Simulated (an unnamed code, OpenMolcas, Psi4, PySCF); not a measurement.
What PBE and CCSD cost for CH3BF3Ge

CH3BF3Ge has 9 atoms, and is taken here with a charge of +2 and with spin multiplicity 2. A run at the CCSD/def2-SVP level (117 basis functions) took 3.9 min in the unnamed code, on 1 thread of an Intel Xeon 6975P-C (Granite Rapids). Every run below took under ten minutes.

Neighbour distances include: Ge–F 1.73 Å, Ge–C 2.00 Å, B–Ge 2.23 Å, B–F 1.27 to 1.28 Å. Single points, run with the unnamed code. Settings: unrestricted. Each one ran with 1 thread of an Intel Xeon 6975P-C (Granite Rapids).

Method  Basis                     Energy (hartree)  Correlation energy (hartree)  Wall time  Notes
BLYP    def2-SVP (117 functions)  −2439.99834       –                             11 s
PBE     def2-SVP (117 functions)  −2439.29828       –                             11 s
HF      def2-SVP (117 functions)  −2436.66982       –                             11 s
B3LYP   6-31G* (116 functions)    −2440.28117       –                             14 s
MP2     def2-SVP (117 functions)  −2437.63615       −0.96633                      18 s       14 frozen orbitals
CCSD    def2-SVP (117 functions)  −2437.65738       −0.98756                      3.9 min    14 frozen orbitals

No ratio to PBE/def2-SVP is drawn for B3LYP/6-31G*, MP2/def2-SVP or CCSD/def2-SVP, because of different settings or searches for a lower state. MP2/def2-SVP gives 98 % of the correlation energy of CCSD/def2-SVP.

The geometry is the same as above. Single points, run with PySCF 2.14.0. Settings: def2-SVP (117 functions); unrestricted.

Method  Energy (hartree)  Notes
PBE     −2439.29828
r²SCAN  −2439.79987
B3LYP   −2440.01650
B2PLYP  −2439.30139       14 frozen orbitals

The geometry is the same as above. Single points, run with Psi4 1.11. Settings: def2-SVP (117 functions); unrestricted.

Method      Energy (hartree)  Notes
PBE         −2439.29828       also forces
r²SCAN      −2439.79968       also forces
HF          −2436.66982       also forces
PBE0        −2439.33599       also forces
DSD-PBEP86  −2438.50408       14 frozen orbitals; density fitting for correlation

No ratio to PBE is drawn for r²SCAN, PBE0 or DSD-PBEP86, since the runs differ in hardware or settings.

The geometry is the same as above. Single points, computed with OpenMolcas 26.06. Settings: def2-SVP (117 functions); unrestricted. Each one ran with 1 thread of an Arm Neoverse V1.

Method  Energy (hartree)
PBE     −2439.29828
r²SCAN  −2439.79977
HF      −2436.66982
PBE0    −2439.33599

The CCSD/def2-SVP run was launched with:
    dft run run.yaml --threads 1 --pin off --max-ram 2610MiB --events-out events.jsonl --progress --plain --runs-dir runs

Times are wall-clock times, each measured once on a shared host, where other jobs can slow it. The times of the unnamed code are those of a development build of December 2026. Unless noted, its times include a search for a lower state from other starts. The results hold for the settings shown, and need not be converged.
